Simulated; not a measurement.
# Timings for C8H9F5O2: r²SCAN, PBE0 and more

C8H9F5O2 (SMILES O=C(O)C1(C(F)(F)F)CCC(F)(F)CC1) has 24 atoms, and is taken here as neutral and with spin multiplicity 1. A run at the PBE0-D4/def2-TZVP level (519 basis functions) finished in 7.2 s, on 8 threads of an Intel Xeon 6975P-C (Granite Rapids). Every run below took under ten seconds.

Neighbour distances include: C–F 1.34 to 1.37 Å, C–O 1.20 to 1.33 Å, C–C 1.52 to 1.54 Å, O–H 0.97 Å. Single points, computed with an electronic-structure code. Each run used 8 threads of an Intel Xeon 6975P-C (Granite Rapids).

| Method | Basis | Energy (hartree) | HOMO–LUMO gap (eV) | Wall time | Notes |
| --- | --- | --- | --- | --- | --- |
| r²SCAN-D4 | def2-SVP (255 functions) | −958.82658 | 5.93 | 1.8 s | no search from other starts |
| HF | STO-3G (84 functions) | −942.42721 | – | 0.46 s |  |

No cost ratio is given, since the runs differ in settings.

Another geometry was used too. Neighbour distances include: C–F 1.35 to 1.39 Å, C–O 1.21 to 1.35 Å, C–C 1.52 to 1.55 Å, O–H 0.98 Å. Single point, computed with an electronic-structure code. Settings: def2-TZVP (519 functions). PBE0-D4 took 7.2 s on 8 threads of an Intel Xeon 6975P-C (Granite Rapids). Result: energy −959.42181 hartree.

The PBE0-D4/def2-TZVP run was launched with `dft run input.yaml --threads 8 --pin off --max-ram 13920MiB --events-out events.jsonl --progress --plain --runs-dir runs`.

Times are wall-clock times, each measured once on a shared host, where other jobs can slow it. The times of the program are those of a development build of December 2026. Unless noted, its times include a search for a lower state from other starts. The results hold for the settings shown, and need not be converged.
